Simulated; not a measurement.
LiYSe2 at 2 levels of theory: results, times and hardware

The system is a crystal of composition LiYSe2. A run at the r²SCAN level (8 atoms, 6×4×4 k mesh) took 23 s, on 2 threads of an Arm Neoverse V2.

Cell: 8 atoms, space group Pmmn, edges of 4.065, 5.671 and 8.162 Å, angles of 90°, 23.52 Å³ per atom. Single points with forces and stress, run with an electronic-structure code. Settings: a 6×4×4 k mesh; no spin polarisation. Hardware for each run: 2 threads of an Arm Neoverse V2.

Method  Basis        Gap (eV)  Pressure (GPa)  Largest force (eV/Å)  Wall time  Notes
PBE     PAW, 420 eV  1.75      0.4             0.077                 14 s       also bands on a path
r²SCAN  PAW, 500 eV  2.18      0.0             0.003                 23 s

No ratio is drawn from the two times, since the runs differ in settings.

The r²SCAN run was launched with:
    dft run input.yaml --threads 2 --pin off --max-ram 3686MiB --backend cpu --events-out ev --progress --plain --runs-dir out

Each time is the wall time of a single run on a host shared with other jobs, which makes it rough. The program was a development build of December 2026, and later builds may differ in speed. Gaps are read on the k mesh, which can miss the band edges. The results hold for the settings shown, and need not be converged.
